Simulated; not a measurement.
What PBE and CCSD(T) cost for AgSiH4O4

AgSiH4O4 (SMILES O[Si](O)(O)O.[Ag+]) has 10 atoms, and is taken here with a charge of +1 and with spin multiplicity 1. A run at the CCSD(T)/def2-TZVPPD level (332 basis functions) needed 25 s, on one NVIDIA H100 GPU and 2 threads of an AMD EPYC 7R13 (Zen 3). Every run below took under a minute.

Neighbour distances: Si–O 1.60 to 1.66 Å, O–H 0.96 Å. No bond of normal length joins Ag and SiH4O4, which come within 2.89 Å. Single points, run with an electronic-structure code. Settings: def2-TZVPPD (332 functions); core potential. Each one ran with one NVIDIA H100 GPU and 2 threads of an AMD EPYC 7R13 (Zen 3).

Method     Energy (hartree)  Correlation energy (hartree)  HOMO–LUMO gap (eV)  Wall time  Notes
PBE-D4     −739.45500        –                             –                   2.5 s
r²SCAN-D4  −739.79060        –                             –                   3.7 s
B3LYP-D4   −739.99857        –                             –                   3.2 s
PBE0-D4    −739.47320        –                             4.56                3.4 s
ωB97M-V    −739.75640        –                             –                   6.5 s
CCSD(T)    −738.77353        −1.74203                      –                   25 s       9 frozen orbitals

No ratio to PBE-D4 is drawn for the higher levels, because of a GPU on a shared host.

The CCSD(T) run was launched with:
    dft run in.yaml --threads 2 --pin off --events-out ev --progress --plain --max-ram 22528MiB --backend cuda --devices 0, --max-vram 18GiB

Times are wall-clock times, each measured once on a host shared with other jobs, which makes it rough. Other jobs may have used the GPU too. The program was a development build of December 2026, and later builds may differ in speed. Unless noted, its times include a search for a lower state from other starts. Results belong to these settings; their convergence is not shown here.
